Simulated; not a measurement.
# How long does RPA@HF take for CH9BSSi2?

CH9BSSi2 has 14 atoms, and is taken here with a charge of −1 and with spin multiplicity 2. A run at the RPA@HF/pcseg-2 level (288 basis functions) took 18 s, on 4 threads of an Arm Neoverse V1. Every run below took under a minute.

Neighbour distances include: Si–S 2.16 to 2.23 Å, B–S 2.07 Å, Si–C 1.86 Å, B–Si 1.96 Å. Single points, run with an electronic-structure code. Settings: unrestricted. Each run used 4 threads of an Arm Neoverse V1.
- SVWN5 (cc-pVTZ, 288 functions): 26 s; energy −1041.23084 hartree
- RPA@HF (pcseg-2, 288 functions; 17 frozen orbitals): 18 s; energy −1044.12113 hartree, correlation energy −0.92500 hartree

No ratio is drawn from the two times, since the runs differ in settings.

The RPA@HF/pcseg-2 run was launched with `dft run in.yaml --threads 4 --pin off --events-out ev --progress --plain --max-ram 10444MiB`.

Each time is the wall time of a single run on a shared host, where other jobs can slow it. The times of the program are those of a development build of December 2026. Unless noted, its times include a search for a lower state from other starts. Results belong to these settings; their convergence is not shown here.
